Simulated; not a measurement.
# The cost of calculations on CH2ClSi2

CH2ClSi2 (SMILES Cl[Si]1=[Si]C1) has 6 atoms, and is taken here as neutral and with spin multiplicity 2. A run at the r²SCAN-D4/def2-SVP level (78 basis functions) needed 7.2 s, on 1 thread of an Arm Neoverse V1. Every run below took under ten seconds.

Neighbour distances: Si–Cl 2.16 Å, Si–Si 2.37 Å, Si–C 1.92 to 1.96 Å, C–H 1.09 Å. Single points, run with an electronic-structure code. Settings: unrestricted. Each run used 1 thread of an Arm Neoverse V1.
- r²SCAN-D4 (def2-SVP, 78 functions; no search from other starts): 7.2 s; energy −1077.96784 hartree
- HF (STO-3G, 34 functions): 0.64 s; energy −1064.29536 hartree

No cost ratio is given, since the runs differ in settings.

The r²SCAN-D4/def2-SVP run was launched with `dft run input.yaml --threads 1 --pin off --max-ram 2610MiB --events-out events.jsonl --progress --plain --runs-dir runs`.

Each time is the wall time of a single run on a host shared with other jobs, which makes it rough. The program was a development build of December 2026, and later builds may differ in speed. Unless noted, its times include a search for a lower state from other starts. The results hold for the settings shown, and need not be converged.
